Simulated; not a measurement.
# How long does r²SCAN take for Au2CuZn?

The system is a crystal of composition Au2CuZn. A relaxation of cell and atoms at the r²SCAN level (4 atoms, 12×12×12 k mesh) took 2.6 min, on 1 thread of an Arm Neoverse V1. Every run below took under five minutes.

Starting cell: 4 atoms, space group Fm-3m, edges of 4.454 Å, angles of 60°, 15.62 Å³ per atom. Relaxations of cell and atoms, computed with an electronic-structure code. Settings: a 12×12×12 k mesh; no spin polarisation. Hardware for each run: 1 thread of an Arm Neoverse V1.
- PBE (plane waves to 420 eV with PAW): 44 s; relaxed volume 15.53 Å³/atom, no gap
- r²SCAN (plane waves to 500 eV with PAW): 2.6 min; relaxed volume 15.01 Å³/atom, no gap

No ratio is drawn from the two times, since the runs differ in settings.

The r²SCAN run was launched with `dft run input.yaml --threads 1 --pin off --max-ram 2560MiB --backend cpu --events-out ev --progress --plain --runs-dir out`.

Each time is the wall time of a single run on a host shared with other jobs, which makes it rough. The program was a development build of December 2026, and later builds may differ in speed. Results belong to these settings; their convergence is not shown here.
